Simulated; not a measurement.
# How long does r²SCAN take for BGeSiH6F?

BGeSiH6F (SMILES [BH3-][GeH+][SiH2]F) has 10 atoms, and is taken here as neutral and with spin multiplicity 1. A run at the r²SCAN-D4/def2-SVP level (108 basis functions) needed 1.6 s, on 2 threads of an Arm Neoverse V2.

Neighbour distances include: Ge–Si 2.42 Å, B–Ge 2.09 Å, Si–F 1.62 Å, Ge–H 1.62 Å. Single points, computed with an electronic-structure code. Hardware for each run: 2 threads of an Arm Neoverse V2.
- r²SCAN-D4 (def2-SVP, 108 functions; no search from other starts): 1.6 s; energy −2494.23007 hartree
- HF (STO-3G, 43 functions): 0.16 s; energy −2463.20278 hartree

No cost ratio is given, since the runs differ in settings.

The r²SCAN-D4/def2-SVP run was launched with `dft run input.yaml --threads 2 --pin off --max-ram 4350MiB --events-out events.jsonl --progress --plain --runs-dir runs`.

Times are wall-clock times, each measured once on a shared host, where other jobs can slow it. The program was a development build of December 2026, and later builds may differ in speed. Unless noted, its times include a search for a lower state from other starts. The results hold for the settings shown, and need not be converged.
